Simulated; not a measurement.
# WCl2: results and run times by method

WCl2 has 3 atoms, and is taken here with a charge of +1 and with spin multiplicity 4, which need not be its ground state. A run at the CCSDT(Q)/def2-SVP level (68 basis functions) finished in 57 s, on one NVIDIA H100 GPU and 2 threads of an AMD EPYC 7R13 (Zen 3). Every run below took under a minute.

Neighbour distances: W–Cl 2.27 Å. Single points, computed with an electronic-structure code. Settings: def2-SVP (68 functions); unrestricted; core potential.

| Method | Energy (hartree) | Correlation energy (hartree) | Wall time | Hardware | Notes |
| --- | --- | --- | --- | --- | --- |
| PBE | −986.58338 | – | 16 s | 1 thread, AMD EPYC 7R13 (Zen 3) |  |
| r²SCAN | −986.90262 | – | 34 s | 1 thread, AMD EPYC 7R13 (Zen 3) |  |
| HF | −984.89155 | – | 3.5 s | 1 thread, AMD EPYC 7R13 (Zen 3) |  |
| B3LYP | −986.96486 | – | 3.5 s | 1 thread, AMD EPYC 7R13 (Zen 3) |  |
| PBE0 | −986.60272 | – | 3.5 s | 1 thread, AMD EPYC 7R13 (Zen 3) |  |
| ωB97M-V | −986.77719 | – | 18 s | 1 thread, AMD EPYC 7R13 (Zen 3) |  |
| B2PLYP | −986.42075 | – | 7.5 s | 1 thread, AMD EPYC 7R13 (Zen 3) | 14 frozen orbitals |
| RPA@PBE | −985.46071 | −0.62531 | 19 s | 1 thread, AMD EPYC 7R13 (Zen 3) | 14 frozen orbitals |
| CCSD(T) | −985.29407 | −0.40252 | 31 s | 1 thread, AMD EPYC 7R13 (Zen 3) | 14 frozen orbitals |
| CCSDT(Q) | −985.29747 | −0.40592 | 57 s | 1 × NVIDIA H100 + 2 threads, AMD EPYC 7R13 (Zen 3) | 14 frozen orbitals |

No ratio to PBE is drawn for the higher levels, because of different hardware or searches for a lower state. CCSDT(Q) lies 3.40 millihartree below CCSD(T).

The CCSDT(Q) run was launched with `dft run in.yaml --threads 2 --pin off --events-out ev --progress --plain --max-ram 24576MiB --backend cuda --devices 0, --max-vram 18GiB`.

Each time is the wall time of a single run on a host shared with other jobs, which makes it rough. Other jobs may have used the GPU too. The times of the program are those of a development build of December 2026. Unless noted, its times include a search for a lower state from other starts. Results belong to these settings; their convergence is not shown here.
